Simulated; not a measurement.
# Timings for CsCu3O2: PBE and r²SCAN

The system is a crystal of composition CsCu3O2. A relaxation of cell and atoms at the r²SCAN level (6 atoms, 6×6×6 k mesh) took 79 s, on 1 thread of an Intel Xeon Platinum 8488C (Sapphire Rapids). Every run below took under five minutes.

Starting cell: 6 atoms, space group P-3m1, edges of 5.192, 5.192 and 5.692 Å, angles of 90°, 90° and 120°, 22.15 Å³ per atom. Relaxations of cell and atoms, run with an electronic-structure code. Settings: a 6×6×6 k mesh; no spin polarisation.
- PBE (plane waves to 420 eV with PAW): 27 s on 1 thread of an Intel Xeon 6975P-C (Granite Rapids); relaxed volume 22.42 Å³/atom, gap 1.42 eV
- r²SCAN (plane waves to 500 eV with PAW): 79 s on 1 thread of an Intel Xeon Platinum 8488C (Sapphire Rapids); relaxed volume 21.04 Å³/atom, gap 1.74 eV

No ratio is drawn from the two times, since the runs differ in hardware and settings.

The r²SCAN run was launched with `dft run input.yaml --threads 1 --pin off --max-ram 2560MiB --backend cpu --events-out ev --progress --plain --runs-dir out`.

Times are wall-clock times, each measured once on a shared host, where other jobs can slow it. The program was a development build of December 2026, and later builds may differ in speed. Gaps are read on the k mesh, which can miss the band edges. The results hold for the settings shown, and need not be converged.
